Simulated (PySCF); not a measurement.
# C4H7NO2S: results and run times by method

C4H7NO2S (SMILES CC(C#N)S(C)(=O)=O) has 15 atoms, and is taken here as neutral and with spin multiplicity 1. An NMR calculation at the PBE0/pcSseg-1 level (178 basis functions) needed 40 s in PySCF, on 1 thread of an Arm Neoverse N1.

Neighbour distances include: S–O 1.43 to 1.44 Å, C–S 1.81 to 1.86 Å, C–N 1.14 Å, C–C 1.43 to 1.52 Å. NMR calculations, computed with PySCF 2.14.0 (with in-house routines). Settings: density fitting.

| Method | Basis | Mean C shielding (ppm) | Mean H shielding (ppm) | HOMO–LUMO gap (eV) | Wall time | Hardware | Notes |
| --- | --- | --- | --- | --- | --- | --- | --- |
| PBE | def2-SVPD (229 functions) | 138.4 | 29.15 | 5.89 | 49 s | 1 thread, AMD EPYC 7R13 (Zen 3) | also field gradients |
| PBE0 | pcSseg-1 (178 functions) | 129.2 | 29.15 | 8.28 | 40 s | 1 thread, Arm Neoverse N1 | also field gradients |
| mPW1PW91 | pcSseg-1 (178 functions) | 127.3 | 28.98 | 8.29 | 37 s | 1 thread, Arm Neoverse N1 | continuum solvent, chloroform |

No ratio to PBE/def2-SVPD is drawn for PBE0/pcSseg-1 or mPW1PW91/pcSseg-1, since the runs differ in hardware and settings.

Each time is the wall time of a single run on a shared host, where other jobs can slow it. The results hold for the settings shown, and need not be converged.
